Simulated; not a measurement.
# The cost of calculations on CH4FMoNO2

CH4FMoNO2 (SMILES C[N]=[Mo](=[O])([OH])[F]) has 10 atoms, and is taken here as neutral and with spin multiplicity 1. A run at the CCSD(T)/def2-TZVPP level (267 basis functions) finished in 5.0 min, on 8 threads of an Arm Neoverse V2. Every run below took under ten minutes.

Neighbour distances include: Mo–F 1.86 Å, Mo–O 1.68 to 1.88 Å, Mo–N 1.72 Å, C–N 1.42 Å. Single points, run with an electronic-structure code. Settings: core potential. Each run used 8 threads of an Arm Neoverse V2.

| Method | Basis | Energy (hartree) | Correlation energy (hartree) | HOMO–LUMO gap (eV) | Dipole (D) | Wall time | Notes |
| --- | --- | --- | --- | --- | --- | --- | --- |
| BLYP-D4 | def2-TZVPP (267 functions) | −414.05263 | – | 4.02 | – | 1.6 s |  |
| revPBE-D4 | def2-TZVPP (267 functions) | −414.08313 | – | 4.06 | – | 1.6 s |  |
| B97M-V | def2-TZVPP (267 functions) | −414.00598 | – | 4.47 | – | 6.5 s |  |
| r²SCAN-D4 | def2-TZVPP (267 functions) | −413.97666 | – | 4.37 | 3.73 | 3.4 s | also forces |
| HSE06-D4 | def2-TZVPP (267 functions) | −413.69071 | – | 5.41 | – | 2.3 s |  |
| PBE0-D4 | def2-TZVPP (267 functions) | −413.70676 | – | 6.19 | – | 2.0 s |  |
| ωB97X-V | def2-TZVPP (267 functions) | −413.91170 | – | 10.68 | – | 5.5 s |  |
| B2PLYP | def2-TZVPP (267 functions) | −413.79037 | – | – | – | 4.6 s | 5 frozen orbitals |
| MP2 | def2-QZVPP (486 functions) | −413.45703 | −1.87007 | – | – | 15 s | 5 frozen orbitals |
| RPA@PBE | def2-TZVPP (267 functions) | −413.95057 | −2.48556 | – | – | 4.5 s | 5 frozen orbitals |
| CCSD(T) | def2-TZVPP (267 functions) | −413.31703 | −1.75119 | – | – | 5.0 min | 5 frozen orbitals |

With matching settings and hardware, B2PLYP/def2-TZVPP took about 2.9 times as long as BLYP-D4/def2-TZVPP, RPA@PBE/def2-TZVPP about 2.8 times and CCSD(T)/def2-TZVPP about 190 times. No ratio to BLYP-D4/def2-TZVPP is drawn for r²SCAN-D4/def2-TZVPP or MP2/def2-QZVPP, since the runs differ in settings.

The CCSD(T)/def2-TZVPP run was launched with `dft run in.yaml --threads 8 --pin off --events-out ev --progress --plain --max-ram 18278MiB`.

Times are wall-clock times, each measured once on a shared host, where other jobs can slow it. The times of the program are those of a development build of December 2026. Unless noted, its times include a search for a lower state from other starts. The results hold for the settings shown, and need not be converged.
